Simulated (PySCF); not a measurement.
# C9H8F4: results and run times by method

C9H8F4 (SMILES C=CC1=CC(F)C(C(F)(F)F)=CC1) has 21 atoms, and is taken here as neutral and with spin multiplicity 1. An NMR calculation at the PBE0/pcSseg-1 level (261 basis functions) needed 38 s in PySCF, on 2 threads of an AMD EPYC 7R43 (Zen 3).

Neighbour distances: C–F 1.33 to 1.39 Å, C–C 1.34 to 1.50 Å, C–H 1.09 to 1.11 Å. NMR calculations, computed with PySCF 2.14.0 (with in-house routines). Settings: pcSseg-1 (261 functions); density fitting. Each run used 2 threads of an AMD EPYC 7R43 (Zen 3).

| Method | Mean C shielding (ppm) | Mean H shielding (ppm) | HOMO–LUMO gap (eV) | Wall time | Notes |
| --- | --- | --- | --- | --- | --- |
| PBE0 | 67.3 | 25.99 | 5.83 | 38 s | also field gradients |
| WP04 | 54.6 | 26.52 | 4.85 | 36 s |  |

No ratio is drawn from the two times, since the runs differ in settings.

Each time is the wall time of a single run on a shared host, where other jobs can slow it. Results belong to these settings; their convergence is not shown here.
